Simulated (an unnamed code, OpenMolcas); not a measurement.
# SnH3S at 9 levels of theory: results, times and hardware

SnH3S has 5 atoms, and is taken here as neutral and with spin multiplicity 2. A run at the CCSD(T)/def2-TZVPP level (134 basis functions) took 44 s in the unnamed code, on 2 threads of an Arm Neoverse V2.

Neighbour distances: Sn–S 2.41 Å, Sn–H 1.72 to 1.73 Å, S–H 1.34 Å. Single points, run with the unnamed code. Settings: def2-TZVPP (134 functions); unrestricted; core potential. Hardware for each run: 2 threads of an Arm Neoverse V2.

| Method | Energy (hartree) | Correlation energy (hartree) | Wall time | Notes |
| --- | --- | --- | --- | --- |
| PBE-D4 | −614.11454 | – | 1.8 s |  |
| r²SCAN-D4 | −614.34491 | – | 3.8 s |  |
| B3LYP-D4 | −614.39211 | – | 2.3 s |  |
| PBE0-D4 | −614.15769 | – | 2.2 s |  |
| ωB97M-V | −614.20800 | – | 9.0 s |  |
| CCSD(T) | −613.16906 | −0.53486 | 44 s | 9 frozen orbitals |

No ratio to PBE-D4 is drawn for the higher levels, because of different settings or searches for a lower state.

Another geometry was used too. Neighbour distances: Sn–S 2.47 Å, Sn–H 1.81 to 1.82 Å, S–H 1.33 Å. Single points with forces, run with OpenMolcas 26.06. Settings: def2-TZVP (105 functions); unrestricted; core potential. Hardware for each run: 1 thread of an Arm Neoverse V2.

| Method | Energy (hartree) | Dipole (D) |
| --- | --- | --- |
| PBE | −614.10388 | 1.54 |
| TPSS | −614.22508 | 1.65 |
| B3LYP | −614.37783 | 1.75 |

The CCSD(T)/def2-TZVPP run was launched with `dft run in.yaml --threads 2 --pin off --events-out ev --progress --plain --max-ram 4352MiB`.

Times are wall-clock times, each measured once on a shared host, where other jobs can slow it. The times of the unnamed code are those of a development build of December 2026. Unless noted, its times include a search for a lower state from other starts. The results hold for the settings shown, and need not be converged.
